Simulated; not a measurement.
How long does CCSD(T) take for Na3Li3?

Na3Li3 has 6 atoms, and is taken here as neutral and with spin multiplicity 1. A run at the CCSD(T)/def2-TZVPP level (153 basis functions) finished in 38 s, on 4 threads of an Arm Neoverse V2, building on an earlier run. Every run below took under a minute.

Neighbour distances: Na–Li 3.15 to 3.63 Å, Li–Li 2.66 to 2.96 Å. Single points, computed with an electronic-structure code. Settings: no search from other starts. Hardware for each run: 4 threads of an Arm Neoverse V2.

Method   Basis                       Energy (hartree)  Correlation energy (hartree)  HOMO–LUMO gap (eV)  Dipole (D)  Wall time  Notes
BLYP     def2-TZVP (138 functions)   −509.42212        –                             0.75                –           1.4 s      started from an earlier run
PBE      def2-TZVP (138 functions)   −509.02966        –                             0.71                –           1.1 s      started from an earlier run
r²SCAN   def2-TZVP (138 functions)   −509.32142        –                             0.80                0.11        2.8 s      started from an earlier run; also forces
HF       STO-3G (42 functions)       −501.63246        –                             4.82                –           0.15 s
LC-ωPBE  def2-TZVP (138 functions)   −509.18021        –                             4.41                –           1.6 s      started from an earlier run
PBE0     def2-TZVP (138 functions)   −509.08192        –                             1.66                –           1.3 s      started from an earlier run
r²SCANh  def2-TZVP (138 functions)   −509.31267        –                             1.15                –           2.7 s      started from an earlier run
B2PLYP   def2-SVP (72 functions)     −508.82793        –                             –                   –           3.5 s      3 frozen orbitals; also forces
MP2      def2-TZVP (138 functions)   −508.56007        −0.66603                      –                   –           1.3 s      3 frozen orbitals; started from an earlier run
RPA@PBE  def2-TZVP (138 functions)   −508.97577        −1.10247                      –                   –           3.0 s      3 frozen orbitals; started from an earlier run
CCSD(T)  def2-TZVPP (153 functions)  −508.63167        −0.73633                      –                   –           38 s       3 frozen orbitals; started from an earlier run

No ratio to PBE/def2-TZVP is drawn for the higher levels, because of different settings or a start from an earlier run.

The CCSD(T)/def2-TZVPP run was launched with:
    dft run in.yaml --threads 4 --pin off --events-out ev --progress --plain --max-ram 3916MiB

Each time is the wall time of a single run on a shared host, where other jobs can slow it. The program was a development build of December 2026, and later builds may differ in speed. The results hold for the settings shown, and need not be converged.
